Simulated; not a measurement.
# How long does B2PLYP take for MoO3?

MoO3 has 4 atoms, and is taken here with a charge of +1 and with spin multiplicity 2. A run at the B2PLYP/def2-TZVP level (133 basis functions) took 3.2 s, on 4 threads of an Arm Neoverse V2, building on an earlier run.

Neighbour distances: Mo–O 1.64 to 1.87 Å, O–O 1.42 Å. Single points, computed with an electronic-structure code. Settings: def2-TZVP (133 functions); unrestricted; no search from other starts; core potential; started from an earlier run. Each run used 4 threads of an Arm Neoverse V2.

| Method | Energy (hartree) | Wall time | Notes |
| --- | --- | --- | --- |
| PBE-D4 | −293.45040 | 1.6 s | also forces |
| r²SCAN-D4 | −293.55525 | 2.9 s |  |
| HF | −291.79385 | 1.8 s |  |
| PBE0-D4 | −293.35483 | 2.5 s |  |
| B2PLYP | −293.37632 | 3.2 s | 3 frozen orbitals |

No ratio to PBE-D4 is drawn for r²SCAN-D4, PBE0-D4 or B2PLYP, since the runs differ in settings. ⟨S²⟩ of the unrestricted determinant reaches 1.49, against 0.75 for a pure spin state.

The B2PLYP run was launched with `dft run in.yaml --threads 4 --pin off --events-out ev --progress --plain --max-ram 3916MiB`.

Times are wall-clock times, each measured once on a shared host, where other jobs can slow it. The program was a development build of December 2026, and later builds may differ in speed. The results hold for the settings shown, and need not be converged.
